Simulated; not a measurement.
C3H4ClFNa at 2 levels of theory: results, times and hardware

C3H4ClFNa has 10 atoms, and is taken here with a charge of +1 and with spin multiplicity 1. A run at the r²SCAN-D4/def2-SVP level (109 basis functions) needed 2.7 s, on 2 threads of an Arm Neoverse V1. Every run below took under ten seconds.

Neighbour distances include: Na–Cl 2.50 Å, C–Cl 1.73 Å, C–F 1.33 Å, C–C 1.33 to 1.49 Å. Single points, computed with an electronic-structure code. Each one ran with 2 threads of an Arm Neoverse V1.

Method     Basis                     Energy (hartree)  Wall time  Notes
r²SCAN-D4  def2-SVP (109 functions)  −838.30883        2.7 s      no search from other starts
HF         STO-3G (42 functions)     −826.93316        0.20 s

No ratio is drawn from the two times, since the runs differ in settings.

The r²SCAN-D4/def2-SVP run was launched with:
    dft run input.yaml --threads 2 --pin off --max-ram 4350MiB --events-out events.jsonl --progress --plain --runs-dir runs

Times are wall-clock times, each measured once on a shared host, where other jobs can slow it. The times of the program are those of a development build of December 2026. Unless noted, its times include a search for a lower state from other starts. The results hold for the settings shown, and need not be converged.
